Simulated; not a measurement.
How long does CCSD(T) take for C3H11InS?

C3H11InS has 16 atoms, and is taken here with a charge of +1 and with spin multiplicity 2. A run at the CCSD(T)/def2-SVP level (141 basis functions) needed 17 s, on one NVIDIA H100 GPU and 2 threads of an AMD EPYC 7R13 (Zen 3), building on an earlier run. Every run below took under a minute.

Neighbour distances: In–S 2.94 Å, In–C 2.18 to 2.19 Å, S–H 1.35 Å, C–H 1.10 Å. Single points, run with an electronic-structure code. Settings: unrestricted; no search from other starts; core potential.

Method   Basis                      Energy (hartree)  Correlation energy (hartree)  Wall time  Hardware                                            Notes
PBE-D4   def2-TZVP (246 functions)  −708.66271        –                             9.5 s      2 threads, AMD EPYC 7R13 (Zen 3)                    started from an earlier run
B97M-V   def2-TZVP (246 functions)  −708.90027        –                             30 s       2 threads, AMD EPYC 7R13 (Zen 3)                    started from an earlier run
PBE0-D4  def2-TZVP (246 functions)  −708.71279        –                             33 s       2 threads, AMD EPYC 7R13 (Zen 3)
CCSD(T)  def2-SVP (141 functions)   −706.98491        −0.76628                      17 s       1 × NVIDIA H100 + 2 threads, AMD EPYC 7R13 (Zen 3)  12 frozen orbitals; started from an earlier run

No ratio to PBE-D4/def2-TZVP is drawn for B97M-V/def2-TZVP, PBE0-D4/def2-TZVP or CCSD(T)/def2-SVP, because of different hardware or settings or a start from an earlier run.

The CCSD(T)/def2-SVP run was launched with:
    dft run in.yaml --threads 2 --pin off --events-out ev --progress --plain --max-ram 32768MiB --backend cuda --devices 0, --max-vram 18GiB

Times are wall-clock times, each measured once on a shared host, where other jobs can slow it. Other jobs may have used the GPU too. The times of the program are those of a development build of December 2026. The results hold for the settings shown, and need not be converged.
